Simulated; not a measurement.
Timings for C3H8Si2: LDA, CCSD(T) and more

C3H8Si2 (SMILES [SiH3]C#CC[SiH3]) has 13 atoms, and is taken here as neutral and with spin multiplicity 1. A run at the CCSD(T)/def2-TZVPP level (289 basis functions) took 3.0 min, on 4 threads of an Arm Neoverse V2. Every run below took under five minutes.

Neighbour distances: Si–C 1.81 to 1.90 Å, C–C 1.21 to 1.44 Å, Si–H 1.48 to 1.49 Å, C–H 1.10 Å. Single points, computed with an electronic-structure code. Each run used 4 threads of an Arm Neoverse V2.

Method      Basis                       Energy (hartree)  Correlation energy (hartree)  HOMO–LUMO gap (eV)  Dipole (D)  Wall time  Notes
LDA         def2-TZVPP (289 functions)  −694.65181        –                             5.46                –           1.4 s
BLYP-D4     def2-TZVPP (289 functions)  −698.07187        –                             5.52                –           2.3 s
B97M-V      def2-TZVPP (289 functions)  −697.97348        –                             5.99                –           9.5 s
r²SCAN-D4   def2-TZVPP (289 functions)  −697.98909        –                             5.98                1.60        5.0 s      also forces
HSE06-D4    def2-TZVPP (289 functions)  −697.70571        –                             6.79                –           3.6 s
PBE0-D4     def2-TZVPP (289 functions)  −697.72703        –                             7.56                –           3.4 s
r²SCANh-D4  def2-TZVPP (289 functions)  −697.98103        –                             6.74                –           6.0 s
PBE-QIDH    def2-TZVPP (289 functions)  −697.53169        –                             –                   –           6.0 s      13 frozen orbitals
MP2         def2-QZVPP (551 functions)  −696.93968        −0.77262                      –                   –           26 s       13 frozen orbitals
RPA@PBE     def2-TZVPP (289 functions)  −697.36204        −1.28027                      –                   –           6.0 s      13 frozen orbitals
CCSD(T)     def2-TZVPP (289 functions)  −696.95988        −0.81584                      –                   –           3.0 min    13 frozen orbitals

On like hardware and at like settings, PBE-QIDH/def2-TZVPP took about 4.5 times as long as LDA/def2-TZVPP, RPA@PBE/def2-TZVPP about 4.5 times and CCSD(T)/def2-TZVPP about 130 times. No ratio to LDA/def2-TZVPP is drawn for r²SCAN-D4/def2-TZVPP or MP2/def2-QZVPP, since the runs differ in settings.

The CCSD(T)/def2-TZVPP run was launched with:
    dft run in.yaml --threads 4 --pin off --events-out ev --progress --plain --max-ram 10444MiB

Times are wall-clock times, each measured once on a shared host, where other jobs can slow it. The program was a development build of December 2026, and later builds may differ in speed. Unless noted, its times include a search for a lower state from other starts. Results belong to these settings; their convergence is not shown here.
